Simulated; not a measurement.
# The cost of calculations on C4H4BBrO

C4H4BBrO (SMILES OC1=C(Br)BC=C1) has 11 atoms, and is taken here as neutral and with spin multiplicity 1. A run at the r²SCAN-D4/def2-SVP level (136 basis functions) finished in 1.6 s, on 2 threads of an AMD EPYC 9R45 (Zen 5).

Neighbour distances include: C–Br 1.92 Å, C–O 1.33 Å, C–C 1.33 to 1.49 Å, B–C 1.53 to 1.59 Å. Single points, computed with an electronic-structure code. Each run used 2 threads of an AMD EPYC 9R45 (Zen 5).

| Method | Basis | Energy (hartree) | HOMO–LUMO gap (eV) | Wall time | Notes |
| --- | --- | --- | --- | --- | --- |
| r²SCAN-D4 | def2-SVP (136 functions) | −2828.35626 | 1.66 | 1.6 s | no search from other starts |
| HF | STO-3G (52 functions) | −2794.76608 | – | 0.30 s |  |

No ratio is drawn from the two times, since the runs differ in settings.

The r²SCAN-D4/def2-SVP run was launched with `dft run input.yaml --threads 2 --pin off --max-ram 5220MiB --events-out events.jsonl --progress --plain --runs-dir runs`.

Times are wall-clock times, each measured once on a host shared with other jobs, which makes it rough. The program was a development build of December 2026, and later builds may differ in speed. Unless noted, its times include a search for a lower state from other starts. Results belong to these settings; their convergence is not shown here.
